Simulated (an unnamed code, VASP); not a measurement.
# MgI2: results and run times by method

The system is a crystal of composition MgI2. A relaxation of cell and atoms at the r²SCAN+rVV10 level (6 atoms, 6×6×6 k mesh) needed 3.2 min in the unnamed code, on 2 threads of an AMD EPYC 7R13 (Zen 3).

Starting cell: 6 atoms, space group I-42d, edges of 7.489 Å, angles of 129.4°, 129.4° and 74.4°, 40.79 Å³ per atom. Relaxation of cell and atoms, computed with the unnamed code. Settings: plane waves to 500 eV with PAW; a 6×6×6 k mesh; no spin polarisation. r²SCAN+rVV10 took 3.2 min on 2 threads of an AMD EPYC 7R13 (Zen 3). Result: relaxed volume 40.10 Å³/atom, gap 4.24 eV.

The cell is the same as at the start above. Single point with forces and stress, run with VASP 6.6.1. Settings: plane waves to 600 eV with PAW (I, Mg); a 4×4×4 k mesh; no spin polarisation. PBEsol result: gap 3.53 eV, pressure 0.0 GPa.

The r²SCAN+rVV10 run was launched with `dft run input.yaml --threads 2 --pin off --max-ram 29491MiB --backend cpu --events-out ev --progress --plain --runs-dir out`.

Each time is the wall time of a single run on a shared host, where other jobs can slow it. The times of the unnamed code are those of a development build of December 2026. Gaps are read on the k mesh, which can miss the band edges. The results hold for the settings shown, and need not be converged.
